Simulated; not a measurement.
# The cost of calculations on AsS4

AsS4 has 5 atoms, and is taken here with a charge of −1 and with spin multiplicity 1. A run at the PBE0-D4/def2-TZVPD level (238 basis functions) needed 4.8 s, on 4 threads of an Intel Xeon 6975P-C (Granite Rapids). Every run below took under ten seconds.

Neighbour distances: As–S 2.27 Å, S–S 2.08 to 2.12 Å. Single points, run with an electronic-structure code. Settings: def2-TZVPD (238 functions); no search from other starts. Each one ran with 4 threads of an Intel Xeon 6975P-C (Granite Rapids).

| Method | Energy (hartree) | HOMO–LUMO gap (eV) | Wall time | Notes |
| --- | --- | --- | --- | --- |
| PBE-D4 | −3827.83082 | 1.00 | 2.4 s | started from an earlier run |
| r²SCAN-D4 | −3828.70178 | 1.24 | 4.7 s | started from an earlier run |
| PBE0-D4 | −3827.99748 | 2.55 | 4.8 s |  |

No ratio to PBE-D4 is drawn for r²SCAN-D4 or PBE0-D4, because of different settings or a start from an earlier run. The highest filled level lies above zero in at least one run, where the extra charge is then held only by the finite basis.

The PBE0-D4 run was launched with `dft run in.yaml --threads 4 --pin off --events-out ev --progress --plain --max-ram 4787MiB`.

Times are wall-clock times, each measured once on a host shared with other jobs, which makes it rough. The program was a development build of December 2026, and later builds may differ in speed. The results hold for the settings shown, and need not be converged.
